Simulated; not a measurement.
# C3BN3: results and run times by method

C3BN3 has 7 atoms, and is taken here as neutral and with spin multiplicity 3, which need not be its ground state. A run at the PBE0-D4/def2-TZVP level (217 basis functions) finished in 18 s, on 2 threads of an AMD EPYC 7R13 (Zen 3).

Neighbour distances: C–N 1.16 Å, B–C 1.53 Å. Single points, run with an electronic-structure code. Settings: def2-TZVP (217 functions); unrestricted; no search from other starts. Each one ran with 2 threads of an AMD EPYC 7R13 (Zen 3).

| Method | Energy (hartree) | Wall time | Notes |
| --- | --- | --- | --- |
| PBE-D4 | −303.00499 | 12 s | started from an earlier run |
| r²SCAN-D4 | −303.18872 | 26 s | started from an earlier run |
| PBE0-D4 | −302.98091 | 18 s |  |

No ratio to PBE-D4 is drawn for r²SCAN-D4 or PBE0-D4, because of different settings or a start from an earlier run.

The PBE0-D4 run was launched with `dft run in.yaml --threads 2 --pin off --events-out ev --progress --plain --max-ram 32768MiB --backend cpu`.

Times are wall-clock times, each measured once on a host shared with other jobs, which makes it rough. The times of the program are those of a development build of December 2026. The results hold for the settings shown, and need not be converged.
